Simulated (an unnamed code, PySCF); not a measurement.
The cost of calculations on C2H7BO

C2H7BO (SMILES BCCO) has 11 atoms, and is taken here as neutral and with spin multiplicity 1. A run at the CCSD(T)/def2-TZVPP level (222 basis functions) needed 72 s in the unnamed code, on 2 threads of an Intel Xeon 6975P-C (Granite Rapids).

Neighbour distances include: C–O 1.41 Å, C–C 1.52 Å, B–C 1.55 Å, O–H 0.96 Å. Single points, run with the unnamed code. Hardware for each run: 2 threads of an Intel Xeon 6975P-C (Granite Rapids).

Method     Basis                       Energy (hartree)  Correlation energy (hartree)  HOMO–LUMO gap (eV)  Dipole (D)  Wall time  Notes
LDA        def2-TZVPP (222 functions)  −178.93290        –                             3.57                –           0.80 s
revPBE-D4  def2-TZVPP (222 functions)  −180.49639        –                             3.78                –           1.2 s
B97M-V     def2-TZVPP (222 functions)  −180.52303        –                             4.53                –           4.0 s
r²SCAN-D4  def2-TZVPP (222 functions)  −180.42720        –                             4.48                1.42        2.4 s      also forces
HSE06-D4   def2-TZVPP (222 functions)  −180.31058        –                             5.60                –           1.8 s
PBE0-D4    def2-TZVPP (222 functions)  −180.32158        –                             6.39                –           1.6 s
ωB97X-V    def2-TZVPP (222 functions)  −180.48272        –                             11.09               –           4.2 s
B2PLYP     def2-TZVPP (222 functions)  −180.38061        –                             –                   –           3.1 s      4 frozen orbitals
MP2        def2-QZVPP (438 functions)  −180.15026        −0.74011                      –                   –           15 s       4 frozen orbitals
RPA@PBE    def2-TZVPP (222 functions)  −180.52216        −1.15972                      –                   –           3.7 s      4 frozen orbitals
CCSD(T)    def2-TZVPP (222 functions)  −180.15994        −0.75860                      –                   –           72 s       4 frozen orbitals

At the same numerical settings on the same kind of machine, B2PLYP/def2-TZVPP took about 2.5 times as long as revPBE-D4/def2-TZVPP, RPA@PBE/def2-TZVPP about 3.0 times and CCSD(T)/def2-TZVPP about 57 times. No ratio to revPBE-D4/def2-TZVPP is drawn for r²SCAN-D4/def2-TZVPP or MP2/def2-QZVPP, since the runs differ in settings.

Neighbour distances include: C–O 1.41 Å, C–C 1.52 Å, B–C 1.55 Å, O–H 0.96 Å. Single points, run with PySCF 2.14.0. Each one ran with 1 thread of an Arm Neoverse V2.

Method   Basis                        Energy (hartree)  Correlation energy (hartree)  HOMO–LUMO gap (eV)  Dipole (D)  Notes
PBE      def2-SVP (91 functions)      −180.07846        –                             3.46                1.39        also forces
HF       def2-SVP (91 functions)      −179.19282        –                             14.17               1.68        also forces
PBE0     def2-SVP (91 functions)      −180.10855        –                             6.24                1.47        also forces
B2PLYP   aug-cc-pVDZ (155 functions)  −180.29666        –                             –                   –           4 frozen orbitals
CCSD(T)  6-311+G** (130 functions)    −180.04006        −0.66138                      –                   –           4 frozen orbitals

The CCSD(T)/def2-TZVPP run was launched with:
    dft run in.yaml --threads 2 --pin off --events-out ev --progress --plain --max-ram 4352MiB

Times are wall-clock times, each measured once on a host shared with other jobs, which makes it rough. The times of the unnamed code are those of a development build of December 2026. Unless noted, its times include a search for a lower state from other starts. Results belong to these settings; their convergence is not shown here.
